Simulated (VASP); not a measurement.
# How long does r²SCAN take for BeAu3?

The system is a crystal of composition BeAu3. A relaxation of cell and atoms at the r²SCAN-D4 level (4 atoms, 9×9×9 k mesh) needed 8.0 min in VASP, with 1 MPI rank on an AMD EPYC (Zen 5). Every run below took under ten minutes.

Starting cell: 4 atoms, space group Pm-3m, edges of 4.380 Å, angles of 90°, 21.01 Å³ per atom. Relaxations of cell and atoms, run with VASP 6.6.1. Settings: no spin polarisation.

| Method | Basis | k mesh | Relaxed volume (Å³/atom) | Gap (eV) | Wall time | Hardware |
| --- | --- | --- | --- | --- | --- | --- |
| PBE | PAW (Au, Be), 600 eV | 11×11×11 | 21.69 | none | 2.0 min | 1 MPI rank, AMD EPYC (Zen 5) |
| PBEsol | PAW (Au, Be), 600 eV | 6×6×6 | 20.46 | none | 56 s | 1 MPI rank, Intel Xeon |
| r²SCAN-D4 | PAW (Au, Be), 660 eV | 9×9×9 | 20.71 | none | 8.0 min | 1 MPI rank, AMD EPYC (Zen 5) |

No ratio to PBE is drawn for r²SCAN-D4, since the runs differ in settings. The time of r²SCAN-D4 includes a first relaxation with PBE, which took 78 s.

Each step of the r²SCAN-D4 run was launched with `mpirun -np 1 vasp_std > vasp.out`.

Each time is the wall time of a single run on a host shared with other jobs, which makes it rough. The results hold for the settings shown, and need not be converged.
